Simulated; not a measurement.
CH7F2Ga at 12 levels of theory: results, times and hardware

CH7F2Ga has 11 atoms, and is taken here as neutral and with spin multiplicity 1. A run at the CCSD(T)/def2-TZVPP level (239 basis functions) finished in 92 s, on 8 threads of an Arm Neoverse V2. Every run below took under five minutes.

Neighbour distances: Ga–F 1.80 Å, Ga–H 1.55 Å, F–H 0.94 Å, C–H 1.09 to 1.10 Å. No bond of normal length joins GaH2F, CH4 and HF, which come within 1.61 Å. The geometry need not be a minimum. Single points, run with an electronic-structure code. Each one ran with 8 threads of an Arm Neoverse V2.

Method     Basis                       Energy (hartree)  Correlation energy (hartree)  HOMO–LUMO gap (eV)  Wall time  Notes
LDA        def2-TZVPP (239 functions)  −2162.26954       –                             –                   0.65 s
PBE-D4     def2-TZVPP (239 functions)  −2166.45845       –                             –                   0.95 s
B97M-V     def2-TZVPP (239 functions)  −2166.56716       –                             –                   3.8 s
r²SCAN-D4  def2-TZVPP (239 functions)  −2166.88604       –                             –                   2.0 s
HF         STO-3G (40 functions)       −2138.36200       –                             –                   0.10 s
B3LYP-D4   def2-TZVPP (239 functions)  −2167.08043       –                             –                   1.2 s
PBE0-D4    def2-TZVPP (239 functions)  −2166.50860       –                             7.97                1.4 s
ωB97M-V    def2-TZVPP (239 functions)  −2166.80744       –                             –                   3.8 s
B2PLYP     def2-TZVPP (239 functions)  −2166.49292       –                             –                   2.5 s      12 frozen orbitals
MP2        def2-QZVPP (470 functions)  −2165.54156       −1.27483                      –                   9.5 s      12 frozen orbitals
RPA@PBE    def2-TZVPP (239 functions)  −2165.67340       −1.52755                      –                   2.5 s      12 frozen orbitals
CCSD(T)    def2-TZVPP (239 functions)  −2165.23428       −1.02010                      –                   92 s       12 frozen orbitals

With matching settings and hardware, B2PLYP/def2-TZVPP took about 0.64 times as long as B97M-V/def2-TZVPP, RPA@PBE/def2-TZVPP about 0.64 times and CCSD(T)/def2-TZVPP about 24 times. A ratio under one can come from fewer iterations or a quieter host. No ratio to B97M-V/def2-TZVPP is drawn for MP2/def2-QZVPP, since the runs differ in settings.

The CCSD(T)/def2-TZVPP run was launched with:
    dft run in.yaml --threads 8 --pin off --events-out ev --progress --plain --max-ram 19148MiB

Times are wall-clock times, each measured once on a shared host, where other jobs can slow it. The times of the program are those of a development build of December 2026. Unless noted, its times include a search for a lower state from other starts. The results hold for the settings shown, and need not be converged.
